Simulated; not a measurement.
# Timings for H2Cl: PBE, CCSD(T) and more

H2Cl has 3 atoms, and is taken here with a charge of +1 and with spin multiplicity 3, which need not be its ground state. A run at the CCSD(T)/def2-QZVPP level (130 basis functions) needed 4.8 s, on 4 threads of an Arm Neoverse V1. Every run below took under ten seconds.

Neighbour distances: Cl–H 1.31 Å. Single points, computed with an electronic-structure code.

| Method | Basis | Energy (hartree) | Correlation energy (hartree) | Wall time | Hardware | Notes |
| --- | --- | --- | --- | --- | --- | --- |
| LDA | cc-pVDZ (28 functions) | −459.19507 | – | 0.45 s | 1 thread, Arm Neoverse V1 | unrestricted |
| PBE | cc-pVDZ (28 functions) | −460.53175 | – | 0.79 s | 1 thread, Arm Neoverse V1 | unrestricted |
| B97M-V | cc-pVDZ (28 functions) | −460.59702 | – | 3.7 s | 1 thread, Arm Neoverse V1 | unrestricted |
| r²SCAN | cc-pVDZ (28 functions) | −460.68800 | – | 2.8 s | 1 thread, Arm Neoverse V1 | unrestricted; also forces |
| HF | cc-pVDZ (28 functions) | −460.00538 | – | 0.30 s | 1 thread, Arm Neoverse V1 | unrestricted |
| B3LYP | cc-pVDZ (28 functions) | −460.73598 | – | 0.63 s | 1 thread, Arm Neoverse V1 | unrestricted |
| PBE0 | cc-pVDZ (28 functions) | −460.56727 | – | 0.90 s | 1 thread, Arm Neoverse V1 | unrestricted; also forces |
| ωB97M-V | cc-pVDZ (28 functions) | −460.67924 | – | 4.0 s | 1 thread, Arm Neoverse V1 | unrestricted; also forces |
| B2PLYP | cc-pVDZ (28 functions) | −460.56630 | – | 0.75 s | 1 thread, Arm Neoverse V1 | 5 frozen orbitals; unrestricted |
| MP2 | aug-cc-pVDZ (45 functions) | −460.15421 | −0.14738 | 1.4 s | 1 thread, Arm Neoverse V1 | 5 frozen orbitals; restricted open-shell |
| RPA@PBE | cc-pVDZ (28 functions) | −460.25831 | −0.26177 | 1.1 s | 1 thread, Arm Neoverse V1 | 5 frozen orbitals; unrestricted |
| MRCISD+Q(4,5) | 6-31++G** (35 functions) | −460.14471 | – | 1.4 s | 1 thread, Arm Neoverse V1 | frozen core; restricted open-shell; density fitting |
| CCSD(T) | def2-TZVPP (70 functions) | −460.25634 | −0.21679 | 2.6 s | 1 thread, AMD EPYC 7R13 (Zen 3) | 5 frozen orbitals; unrestricted |
| CCSD(T) | def2-QZVPP (130 functions) | −460.28745 | −0.23284 | 4.8 s | 4 threads, Arm Neoverse V1 | 5 frozen orbitals; unrestricted |

No ratio to PBE/cc-pVDZ is drawn for the higher levels, because of different hardware or settings or searches for a lower state.

The CCSD(T)/def2-QZVPP run was launched with `dft run in.yaml --threads 4 --pin off --events-out ev --progress --plain --max-ram 9574MiB`.

Times are wall-clock times, each measured once on a shared host, where other jobs can slow it. The times of the program are those of a development build of December 2026. Unless noted, its times include a search for a lower state from other starts. Results belong to these settings; their convergence is not shown here.
